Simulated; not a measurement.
# Timings for CHCl2NOSi: LDA, CCSD(T) and more

CHCl2NOSi (SMILES O=C=N[SiH](Cl)Cl) has 7 atoms, and is taken here as neutral and with spin multiplicity 1. A run at the CCSD(T)/def2-TZVPP level (233 basis functions) needed 63 s, on 4 threads of an Intel Xeon Platinum 8488C (Sapphire Rapids). Every run below took under five minutes.

Neighbour distances include: Si–Cl 2.03 Å, Si–N 1.69 Å, C–O 1.16 Å, C–N 1.20 Å. Single points, run with an electronic-structure code. Each run used 4 threads of an Intel Xeon Platinum 8488C (Sapphire Rapids).

| Method | Basis | Energy (hartree) | Correlation energy (hartree) | HOMO–LUMO gap (eV) | Dipole (D) | Wall time | Notes |
| --- | --- | --- | --- | --- | --- | --- | --- |
| LDA | def2-TZVPP (233 functions) | −1373.40358 | – | 6.42 | – | 0.85 s |  |
| BLYP-D4 | def2-TZVPP (233 functions) | −1378.82287 | – | 6.50 | – | 1.2 s |  |
| B97M-V | def2-TZVPP (233 functions) | −1378.50259 | – | 7.36 | – | 3.9 s |  |
| r²SCAN-D4 | def2-TZVPP (233 functions) | −1378.67548 | – | 7.20 | 1.10 | 2.6 s | also forces |
| HSE06-D4 | def2-TZVPP (233 functions) | −1378.20791 | – | 8.15 | – | 2.2 s |  |
| PBE0-D4 | def2-TZVPP (233 functions) | −1378.23765 | – | 8.93 | – | 1.9 s |  |
| r²SCAN0-D4 | def2-TZVPP (233 functions) | −1378.63590 | – | 9.37 | – | 3.1 s |  |
| PBE-QIDH | def2-TZVPP (233 functions) | −1377.95342 | – | – | – | 3.4 s | 18 frozen orbitals |
| MP2 | def2-QZVPP (411 functions) | −1377.15151 | −1.14035 | – | – | 11 s | 18 frozen orbitals |
| RPA@PBE | def2-TZVPP (233 functions) | −1377.54588 | −1.65251 | – | – | 2.9 s | 18 frozen orbitals |
| CCSD(T) | def2-TZVPP (233 functions) | −1377.10118 | −1.13177 | – | – | 63 s | 18 frozen orbitals |

On like hardware and at like settings, PBE-QIDH/def2-TZVPP took about 2.8 times as long as BLYP-D4/def2-TZVPP, RPA@PBE/def2-TZVPP about 2.4 times and CCSD(T)/def2-TZVPP about 52 times. No ratio to BLYP-D4/def2-TZVPP is drawn for r²SCAN-D4/def2-TZVPP or MP2/def2-QZVPP, since the runs differ in settings.

The CCSD(T)/def2-TZVPP run was launched with `dft run in.yaml --threads 4 --pin off --events-out ev --progress --plain --max-ram 10444MiB`.

Times are wall-clock times, each measured once on a host shared with other jobs, which makes it rough. The program was a development build of December 2026, and later builds may differ in speed. Unless noted, its times include a search for a lower state from other starts. The results hold for the settings shown, and need not be converged.
